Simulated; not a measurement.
# Timings for CH4KNS: HF and r²SCAN

CH4KNS has 8 atoms, and is taken here as neutral and with spin multiplicity 1. A run at the r²SCAN-D4/def2-SVP level (90 basis functions) finished in 1.8 s, on 2 threads of an Arm Neoverse V1. Every run below took under ten seconds.

Neighbour distances: K–N 2.40 Å, C–N 1.23 Å, S–H 1.33 Å, C–H 1.11 to 1.12 Å. No bond of normal length joins CH2KN and H2S, which come within 4.43 Å. Single points, computed with an electronic-structure code. Each one ran with 2 threads of an Arm Neoverse V1.
- r²SCAN-D4 (def2-SVP, 90 functions; no search from other starts): 1.8 s; energy −1092.93616 hartree
- HF (STO-3G, 36 functions): 0.14 s; energy −1079.61570 hartree

No cost ratio is given, since the runs differ in settings.

The r²SCAN-D4/def2-SVP run was launched with `dft run input.yaml --threads 2 --pin off --max-ram 4350MiB --events-out events.jsonl --progress --plain --runs-dir runs`.

Times are wall-clock times, each measured once on a shared host, where other jobs can slow it. The times of the program are those of a development build of December 2026. Unless noted, its times include a search for a lower state from other starts. Results belong to these settings; their convergence is not shown here.
